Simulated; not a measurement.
# Timings for CeSe2: LDA, r²SCAN and more

The system is a crystal of composition CeSe2. A run at the r²SCAN level (12 atoms, 4×4×4 k mesh) finished in 2.7 min, on 4 threads of an Arm Neoverse V1. Every run below took under five minutes.

Cell: 12 atoms, space group P2_1/c, edges of 6.899, 7.166 and 7.111 Å, angles of 90°, 102.1° and 90°, 28.64 Å³ per atom. Single points with forces, stress and populations, run with an electronic-structure code. Settings: a 4×4×4 k mesh; no spin polarisation. Each one ran with 4 threads of an Arm Neoverse V1.
- LDA (plane waves to 420 eV with PAW): 41 s; gap 0.53 eV, pressure −4.5 GPa, largest force 0.111 eV/Å
- PBEsol (plane waves to 420 eV with PAW): 35 s; gap 0.55 eV, pressure −2.9 GPa, largest force 0.069 eV/Å
- r²SCAN (plane waves to 500 eV with PAW; also fields on a grid): 2.7 min; gap 0.62 eV, pressure −0.7 GPa, largest force 0.076 eV/Å

No ratio to LDA is drawn for r²SCAN, since the runs differ in settings.

The r²SCAN run was launched with `dft run input.yaml --threads 4 --pin off --max-ram 8192MiB --backend cpu --events-out ev --progress --plain --runs-dir out`.

Times are wall-clock times, each measured once on a shared host, where other jobs can slow it. The times of the program are those of a development build of December 2026. Gaps are read on the k mesh, which can miss the band edges. The results hold for the settings shown, and need not be converged.
